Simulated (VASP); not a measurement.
# MoCo14: results and run times by method

The system is a supercell of composition MoCo14. A run at the r²SCAN level (15 atoms, 4×4×2 k mesh) needed 83 min in VASP, with 1 MPI rank on an AMD EPYC (Zen 5).

Cell: 15 atoms, edges of 4.985, 4.985 and 8.065 Å, angles of 90°, 90° and 120°, 11.57 Å³ per atom. Single points with forces, stress and populations, computed with VASP 6.6.1. Settings: a 4×4×2 k mesh; spin-polarised.

| Method | Basis | Gap (eV) | Pressure (GPa) | Largest force (eV/Å) | Net moment (μB) | Wall time | Hardware |
| --- | --- | --- | --- | --- | --- | --- | --- |
| PBE | PAW (Co, Mo_sv), 520 eV | none | −0.8 | 0.023 | 19.61 | 64 min | 1 MPI rank, AMD EPYC (Zen 3) |
| r²SCAN | PAW (Co, Mo_sv), 580 eV | none | −3.3 | 0.329 | 22.44 | 83 min | 1 MPI rank, AMD EPYC (Zen 5) |

No cost ratio is given, since the runs differ in hardware and settings. The time of r²SCAN includes a first step with PBE, which took 26 min.

Each step of the r²SCAN run was launched with `mpirun -np 1 vasp_std > vasp.out`.

Times are wall-clock times, each measured once on a host shared with other jobs, which makes it rough. The results hold for the settings shown, and need not be converged.
